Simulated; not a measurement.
How long does PBE0 take for NaBH2S?

NaBH2S has 5 atoms, and is taken here as neutral and with spin multiplicity 1. A geometry optimisation at the PBE0-D4/def2-TZVP level (112 basis functions) needed 43 s, on 2 threads of an Arm Neoverse V2. Every run below took under a minute.

Neighbour distances at the start include: Na–S 2.84 Å, B–S 1.82 Å, Na–B 2.95 Å, S–H 1.38 Å. Geometry optimisation, run with an electronic-structure code. Settings: def2-TZVP (112 functions). PBE0-D4 took 43 s on 2 threads of an Arm Neoverse V2. Result: energy −586.25498 hartree, dipole 6.60 D.

Neighbour distances at the start include: Na–S 2.51 Å, B–S 1.75 Å, Na–B 2.64 Å, S–H 1.36 Å. Geometry optimisation, computed with an electronic-structure code. Settings: def2-SVP (57 functions). PBE-D4 took 10 s on 2 threads of an Arm Neoverse V2. Result: energy −585.92854 hartree, dipole 5.89 D.

The PBE0-D4/def2-TZVP run was launched with:
    dft run in.yaml --threads 2 --pin off --events-out ev --progress --plain --max-ram 4352MiB

Each time is the wall time of a single run on a host shared with other jobs, which makes it rough. The program was a development build of December 2026, and later builds may differ in speed. Unless noted, its times include a search for a lower state from other starts. The results hold for the settings shown, and need not be converged.
